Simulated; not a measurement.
# How long does CCSD(T) take for C5H6BrN?

C5H6BrN (SMILES N#CC1CC(Br)C1) has 13 atoms, and is taken here as neutral and with spin multiplicity 1. A run at the CCSD(T)/def2-SVP level (146 basis functions) needed 79 s, on 2 threads of an Arm Neoverse V1.

Neighbour distances: C–Br 1.95 Å, C–N 1.17 Å, C–C 1.46 to 1.56 Å, C–H 1.11 Å. Single points, run with an electronic-structure code. Hardware for each run: 2 threads of an Arm Neoverse V1.

| Method | Basis | Energy (hartree) | Correlation energy (hartree) | Wall time | Notes |
| --- | --- | --- | --- | --- | --- |
| MP2 | def2-TZVPP (318 functions) | −2821.03463 | −1.28325 | 20 s | 15 frozen orbitals |
| CCSD(T) | def2-SVP (146 functions) | −2820.30359 | −1.14406 | 79 s | 15 frozen orbitals |

No ratio is drawn from the two times, since the runs differ in settings.

Another geometry was used too. Neighbour distances: C–Br 1.96 Å, C–N 1.14 Å, C–C 1.44 to 1.55 Å, C–H 1.09 Å. Single point, run with an electronic-structure code. Settings: def2-SVP (146 functions); no search from other starts. r²SCAN-D4 took 4.5 s on 2 threads of an Arm Neoverse V1. Result: energy −2822.35544 hartree, HOMO–LUMO gap 5.93 eV.

The CCSD(T)/def2-SVP run was launched with `dft run input.yaml --threads 2 --pin off --max-ram 5220MiB --events-out events.jsonl --progress --plain --runs-dir runs`.

Each time is the wall time of a single run on a host shared with other jobs, which makes it rough. The times of the program are those of a development build of December 2026. Unless noted, its times include a search for a lower state from other starts. The results hold for the settings shown, and need not be converged.
